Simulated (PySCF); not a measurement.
# Timings for C3H4N2OSe: OPBE and CAM-B3LYP

C3H4N2OSe (SMILES Nc1cn[se]c1O) has 11 atoms, and is taken here as neutral and with spin multiplicity 1. A run at the CAM-B3LYP/pcSseg-1 level (163 basis functions) finished in 28 s in PySCF, on 1 thread of an Intel Xeon at 2.5 GHz. Every run below took under a minute.

Neighbour distances include: N–Se 1.79 Å, C–Se 1.87 Å, C–O 1.34 Å, C–N 1.30 to 1.42 Å. The geometry need not be a minimum. Single points, computed with PySCF 2.14.0 (with in-house routines). Settings: pcSseg-1 (163 functions); density fitting. Hardware for each run: 1 thread of an Intel Xeon at 2.5 GHz.

| Method | Energy (hartree) | HOMO–LUMO gap (eV) | Dipole (D) | Wall time |
| --- | --- | --- | --- | --- |
| OPBE | −2703.24463 | 4.04 | 1.45 | 51 s |
| CAM-B3LYP | −2702.66783 | 8.31 | 1.26 | 28 s |

At the same numerical settings on the same kind of machine, CAM-B3LYP took about 0.55 times as long as OPBE. A ratio under one can come from fewer iterations or a quieter host.

Times are wall-clock times, each measured once on a shared host, where other jobs can slow it. Results belong to these settings; their convergence is not shown here.
